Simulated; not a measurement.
# Si2NH4F3: results and run times by method

Si2NH4F3 (SMILES F[SiH2]N[SiH](F)F) has 10 atoms, and is taken here as neutral and with spin multiplicity 1. A run at the CCSD(T)/def2-TZVPP level (264 basis functions) took 4.3 min, on 4 threads of an Arm Neoverse V1. Every run below took under five minutes.

Neighbour distances: Si–F 1.59 to 1.60 Å, Si–N 1.70 to 1.72 Å, Si–H 1.47 to 1.48 Å, N–H 1.01 Å. Single points, run with an electronic-structure code. Each one ran with 4 threads of an Arm Neoverse V1.

| Method | Basis | Energy (hartree) | Correlation energy (hartree) | HOMO–LUMO gap (eV) | Dipole (D) | Wall time | Notes |
| --- | --- | --- | --- | --- | --- | --- | --- |
| BLYP-D4 | def2-TZVPP (264 functions) | −936.09331 | – | 6.94 | – | 2.5 s |  |
| revPBE-D4 | def2-TZVPP (264 functions) | −935.88668 | – | 7.04 | – | 2.6 s |  |
| B97M-V | def2-TZVPP (264 functions) | −935.85976 | – | 7.62 | – | 10 s |  |
| r²SCAN-D4 | def2-TZVPP (264 functions) | −935.92501 | – | 7.81 | 1.42 | 5.5 s | also forces |
| HSE06-D4 | def2-TZVPP (264 functions) | −935.50599 | – | 8.57 | – | 3.7 s |  |
| LC-ωPBE | def2-TZVPP (264 functions) | −935.74894 | – | 14.38 | – | 2.6 s |  |
| PBE0-D4 | def2-TZVPP (264 functions) | −935.53434 | – | 9.35 | – | 3.8 s |  |
| B2PLYP | def2-TZVPP (264 functions) | −935.69430 | – | – | – | 6.0 s | 14 frozen orbitals |
| MP2 | def2-QZVPP (488 functions) | −934.77034 | −1.29885 | – | – | 23 s | 14 frozen orbitals |
| RPA@PBE | def2-TZVPP (264 functions) | −935.21107 | −1.85867 | – | – | 6.0 s | 14 frozen orbitals |
| CCSD(T) | def2-TZVPP (264 functions) | −934.68996 | −1.25527 | – | – | 4.3 min | 14 frozen orbitals |

With matching settings and hardware, B2PLYP/def2-TZVPP took about 2.4 times as long as BLYP-D4/def2-TZVPP, RPA@PBE/def2-TZVPP about 2.4 times and CCSD(T)/def2-TZVPP about 100 times. No ratio to BLYP-D4/def2-TZVPP is drawn for r²SCAN-D4/def2-TZVPP or MP2/def2-QZVPP, since the runs differ in settings.

The CCSD(T)/def2-TZVPP run was launched with `dft run in.yaml --threads 4 --pin off --events-out ev --progress --plain --max-ram 10444MiB`.

Each time is the wall time of a single run on a host shared with other jobs, which makes it rough. The times of the program are those of a development build of December 2026. Unless noted, its times include a search for a lower state from other starts. Results belong to these settings; their convergence is not shown here.
